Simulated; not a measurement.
# Timings for TaIn15O24: PBE, HSE06 and more

The system is a supercell of composition TaIn15O24 with a charge of +2 per cell. A run at the HSE06 level (40 atoms, 1×1×1 shifted k mesh) took 60 s, on 8 threads of an Arm Neoverse V1, building on an earlier run. Every run below took under five minutes.

Cell: 40 atoms, edges of 8.910 Å, angles of 109.5°, 13.61 Å³ per atom. Single points with forces, computed with an electronic-structure code. Settings: a 1×1×1 shifted k mesh; no spin polarisation. Hardware for each run: 8 threads of an Arm Neoverse V1.
- PBE (plane waves to 550 eV with PAW (an earlier set)): 8.0 s; gap 3.31 eV, largest force 0.002 eV/Å
- r²SCAN (plane waves to 500 eV with PAW (an earlier set)): 8.6 s; gap 3.79 eV, largest force 0.115 eV/Å
- HSE06 (plane waves to 420 eV with PAW (an earlier set); started from an earlier run; also populations and analysis of states): 60 s; gap 4.79 eV, largest force 0.192 eV/Å

No ratio to PBE is drawn for r²SCAN or HSE06, since the runs differ in settings.

The HSE06 run was launched with `dft run input.yaml --threads 8 --pin off --max-ram 18841MiB --backend cpu --events-out ev --progress --plain --runs-dir out`.

Each time is the wall time of a single run on a host shared with other jobs, which makes it rough. The program was a development build of December 2026, and later builds may differ in speed. Gaps lie between the cell's highest filled and lowest empty level on the k mesh. The 1×1×1 mesh is coarse, and a denser one would cost more. The results hold for the settings shown, and need not be converged.
